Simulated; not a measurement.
Timings for C4H8MoO4S: PBE, PBE0 and more

C4H8MoO4S has 18 atoms, and is taken here as neutral and with spin multiplicity 3, which need not be its ground state. A run at the PBE0-D4/def2-SVP level (201 basis functions) finished in 22 s, on 4 threads of an Arm Neoverse V1. Every run below took under a minute.

Neighbour distances include: Mo–S 2.16 Å, Mo–O 1.96 to 1.97 Å, Mo–C 2.84 Å, C–O 1.40 Å. Single points, computed with an electronic-structure code. Settings: def2-SVP (201 functions); unrestricted; no search from other starts; core potential. Each run used 4 threads of an Arm Neoverse V1.

Method     Energy (hartree)  Wall time  Notes
PBE-D4     −923.51654        11 s       started from an earlier run
revPBE-D4  −924.04883        11 s       started from an earlier run
PBE0-D4    −923.47846        22 s

No ratio to PBE-D4 is drawn for PBE0-D4, since the runs differ in settings.

The PBE0-D4 run was launched with:
    dft run in.yaml --threads 4 --pin off --events-out ev --progress --plain --max-ram 6963MiB

Each time is the wall time of a single run on a shared host, where other jobs can slow it. The times of the program are those of a development build of December 2026. The results hold for the settings shown, and need not be converged.
